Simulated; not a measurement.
# Timings for VS: HF and PBE0

VS has 2 atoms, and is taken here as neutral and with spin multiplicity 2. A geometry optimisation at the PBE0/def2-TZVP level (82 basis functions) needed 2.9 min, on 1 thread of an Arm Neoverse V1. Every run below took under five minutes.

Neighbour distances at the start: V–S 2.50 Å. Geometry optimisation, run with an electronic-structure code. Settings: def2-TZVP (82 functions); unrestricted. PBE0 took 2.9 min on 1 thread of an Arm Neoverse V1. Result: energy −1341.79720 hartree, dipole 5.51 D.

⟨S²⟩ of the unrestricted determinant reaches 1.70, against 0.75 for a pure spin state.

Another geometry was used too. Neighbour distances: V–S 2.01 Å. Single point, computed with an electronic-structure code. Settings: def2-TZVPP (106 functions); unrestricted. HF took 92 s on 1 thread of an AMD EPYC 7R13 (Zen 3). Result: energy −1340.39988 hartree.

⟨S²⟩ of the unrestricted determinant reaches 2.59, against 0.75 for a pure spin state.

The PBE0/def2-TZVP run was launched with `dft run in.yaml --threads 1 --pin off --events-out ev --progress --plain --max-ram 2176MiB`.

Times are wall-clock times, each measured once on a shared host, where other jobs can slow it. The times of the program are those of a development build of December 2026. Unless noted, its times include a search for a lower state from other starts. Results belong to these settings; their convergence is not shown here.
